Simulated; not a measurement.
What PBE and PBE0 cost for H2Te3

H2Te3 has 5 atoms, and is taken here with a charge of −1 and with spin multiplicity 2. A run at the PBE0-D4/def2-TZVPD level (195 basis functions) finished in 2.9 s, on 4 threads of an AMD EPYC 9B45 (Zen 5), building on an earlier run. Every run below took under ten seconds.

Neighbour distances: Te–Te 2.72 Å, Te–H 1.67 Å. Single points, computed with an electronic-structure code. Settings: def2-TZVPD (195 functions); unrestricted; no search from other starts; core potential; started from an earlier run. Each one ran with 4 threads of an AMD EPYC 9B45 (Zen 5).

Method     Energy (hartree)  Wall time
PBE-D4     −805.35255        1.2 s
r²SCAN-D4  −805.67933        2.7 s
PBE0-D4    −805.40178        2.9 s

No ratio to PBE-D4 is drawn for r²SCAN-D4 or PBE0-D4, because of a start from an earlier run. The highest filled level lies above zero in at least one run, where the extra charge is then held only by the finite basis.

The PBE0-D4 run was launched with:
    dft run in.yaml --threads 4 --pin off --events-out ev --progress --plain --max-ram 3916MiB

Times are wall-clock times, each measured once on a host shared with other jobs, which makes it rough. The times of the program are those of a development build of December 2026. The results hold for the settings shown, and need not be converged.
